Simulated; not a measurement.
# C2H8BCaO at 2 levels of theory: results, times and hardware

C2H8BCaO has 13 atoms, and is taken here with a charge of +1 and with spin multiplicity 1. A run at the CCSD(T)/def2-SVP level (120 basis functions) needed 16 s, on 2 threads of an Arm Neoverse V2. Every run below took under a minute.

Neighbour distances include: Ca–O 2.31 Å, Ca–C 2.43 to 2.61 Å, Ca–B 2.53 Å, C–C 1.53 Å. Single points, computed with an electronic-structure code. Hardware for each run: 2 threads of an Arm Neoverse V2.
- MP2 (def2-TZVPP, 272 functions; 9 frozen orbitals): 6.3 s; energy −857.52462 hartree, correlation energy −0.92311 hartree
- CCSD(T) (def2-SVP, 120 functions; 9 frozen orbitals): 16 s; energy −857.09276 hartree, correlation energy −0.78356 hartree

No ratio is drawn from the two times, since the runs differ in settings.

The CCSD(T)/def2-SVP run was launched with `dft run input.yaml --threads 2 --pin off --max-ram 4350MiB --events-out events.jsonl --progress --plain --runs-dir runs`.

Each time is the wall time of a single run on a host shared with other jobs, which makes it rough. The program was a development build of December 2026, and later builds may differ in speed. Unless noted, its times include a search for a lower state from other starts. Results belong to these settings; their convergence is not shown here.
